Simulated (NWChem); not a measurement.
# Timings for RbLi: PBE and PBE50

RbLi has 2 atoms, and is taken here with a charge of −1 and with spin multiplicity 2. A run at the PBE50/6-311G**/def2-TZVP level (51 basis functions) took 6.9 s in NWChem, on 1 thread of an Intel Xeon at 2.6 GHz (Ice Lake).

Neighbour distances: Rb–Li 3.15 Å. Single points, computed with NWChem 7.3.0. Settings: unrestricted; core potential. Hardware for each run: 1 thread of an Intel Xeon at 2.6 GHz (Ice Lake).

| Method | Basis | Energy (hartree) | Wall time |
| --- | --- | --- | --- |
| PBE | 6-311+G**/LANL2DZ (34 functions) | −31.34435 | 2.1 s |
| PBE50 | 6-311G**/def2-TZVP (51 functions) | −31.58571 | 6.9 s |

No ratio is drawn from the two times, since the runs differ in settings. The highest filled level lies above zero in at least one run, where the extra charge is then held only by the finite basis.

The PBE50/6-311G**/def2-TZVP run was launched with `nwchem m1.nw > m1.out`.

Each time is the wall time of a single run on a host shared with other jobs, which makes it rough. The results hold for the settings shown, and need not be converged.
